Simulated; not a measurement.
# How long does r²SCAN take for CuSn3?

The system is a crystal of composition CuSn3. A relaxation of cell and atoms at the r²SCAN level (4 atoms, 10×10×10 k mesh) took 58 s, on 1 thread of an Intel Xeon 6975P-C (Granite Rapids). Every run below took under a minute.

Starting cell: 4 atoms, space group Pm-3m, edges of 4.548 Å, angles of 90°, 23.52 Å³ per atom. Relaxations of cell and atoms, run with an electronic-structure code. Settings: a 10×10×10 k mesh; no spin polarisation.

| Method | Basis | Relaxed volume (Å³/atom) | Gap (eV) | Wall time | Hardware | Notes |
| --- | --- | --- | --- | --- | --- | --- |
| PBE | PAW, 420 eV | 23.98 | none | 58 s | 1 thread, Intel Xeon Platinum 8259CL (Cascade Lake) |  |
| r²SCAN | PAW, 500 eV | 23.28 | none | 58 s | 1 thread, Intel Xeon 6975P-C (Granite Rapids) | also fields on a grid |

No ratio is drawn from the two times, since the runs differ in hardware and settings.

The r²SCAN run was launched with `dft run input.yaml --threads 1 --pin off --max-ram 2560MiB --backend cpu --events-out ev --progress --plain --runs-dir out`.

Each time is the wall time of a single run on a shared host, where other jobs can slow it. The times of the program are those of a development build of December 2026. Results belong to these settings; their convergence is not shown here.
